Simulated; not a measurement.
# C3H8FSi at 2 levels of theory: results, times and hardware

C3H8FSi has 13 atoms, and is taken here with a charge of +1 and with spin multiplicity 1. A run at the r²SCAN-D4/def2-SVP level (114 basis functions) took 2.1 s, on 2 threads of an Arm Neoverse V1. Every run below took under ten seconds.

Neighbour distances include: Si–F 1.59 Å, Si–C 1.87 Å, C–C 1.34 Å, Si–H 1.44 Å. No bond of normal length joins C2H4 and CH4FSi, which come within 2.45 Å. Single points, computed with an electronic-structure code. Hardware for each run: 2 threads of an Arm Neoverse V1.

| Method | Basis | Energy (hartree) | Wall time | Notes |
| --- | --- | --- | --- | --- |
| r²SCAN-D4 | def2-SVP (114 functions) | −507.81467 | 2.1 s | no search from other starts |
| HF | STO-3G (37 functions) | −500.30340 | 0.16 s |  |

No cost ratio is given, since the runs differ in settings.

The r²SCAN-D4/def2-SVP run was launched with `dft run input.yaml --threads 2 --pin off --max-ram 4350MiB --events-out events.jsonl --progress --plain --runs-dir runs`.

Times are wall-clock times, each measured once on a shared host, where other jobs can slow it. The times of the program are those of a development build of December 2026. Unless noted, its times include a search for a lower state from other starts. The results hold for the settings shown, and need not be converged.
